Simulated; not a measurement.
# CH2NS at 2 levels of theory: results, times and hardware

CH2NS has 5 atoms, and is taken here with a charge of −1 and with spin multiplicity 1. A run at the r²SCAN-D4/def2-SVPD level (83 basis functions) finished in 1.1 s, on 2 threads of an Arm Neoverse V1. Every run below took under ten seconds.

Neighbour distances: C–S 2.26 Å, C–N 1.17 Å, S–H 1.32 Å, C–H 1.07 Å. Single points, computed with an electronic-structure code. Each run used 2 threads of an Arm Neoverse V1.

| Method | Basis | Energy (hartree) | Wall time | Notes |
| --- | --- | --- | --- | --- |
| r²SCAN-D4 | def2-SVPD (83 functions) | −491.97856 | 1.1 s | no search from other starts |
| HF | STO-3G (21 functions) | −485.22575 | 0.08 s |  |

No ratio is drawn from the two times, since the runs differ in settings.

The r²SCAN-D4/def2-SVPD run was launched with `dft run input.yaml --threads 2 --pin off --max-ram 4350MiB --events-out events.jsonl --progress --plain --runs-dir runs`.

Times are wall-clock times, each measured once on a host shared with other jobs, which makes it rough. The times of the program are those of a development build of December 2026. Unless noted, its times include a search for a lower state from other starts. The results hold for the settings shown, and need not be converged.
